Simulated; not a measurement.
# What PBE and HSE06 cost for LiTi32O64

The system is a supercell of composition LiTi32O64 with a charge of +1 per cell. A run at the HSE06 level (97 atoms, 1×1×1 k mesh) took 36 s, on one NVIDIA H100 GPU and 4 threads of an AMD EPYC 7R13 (Zen 3). Every run below took under a minute.

Cell: 97 atoms, edges of 11.017, 11.017 and 13.134 Å, angles of 53.4°, 53.4° and 73.2°, 10.54 Å³ per atom. Single points with forces, computed with an electronic-structure code. Settings: no spin polarisation. Hardware for each run: one NVIDIA H100 GPU and 4 threads of an AMD EPYC 7R13 (Zen 3).

| Method | Basis | k mesh | Gap (eV) | Largest force (eV/Å) | Wall time |
| --- | --- | --- | --- | --- | --- |
| PBE | PAW (an earlier set), 420 eV | 1×1×1 shifted | 2.19 | 0.120 | 4.6 s |
| r²SCAN | PAW (an earlier set), 500 eV | 1×1×1 | 2.44 | 0.089 | 5.2 s |
| HSE06 | PAW (an earlier set), 420 eV | 1×1×1 | 3.62 | 0.342 | 36 s |

No ratio to PBE is drawn for r²SCAN or HSE06, since the runs differ in settings.

Times are wall-clock times, each measured once on a shared host, where other jobs can slow it. Other jobs may have used the GPU too. The program was a development build of December 2026, and later builds may differ in speed. Gaps lie between the cell's highest filled and lowest empty level on the k mesh. The 1×1×1 mesh is coarse, and a denser one would cost more. The results hold for the settings shown, and need not be converged.
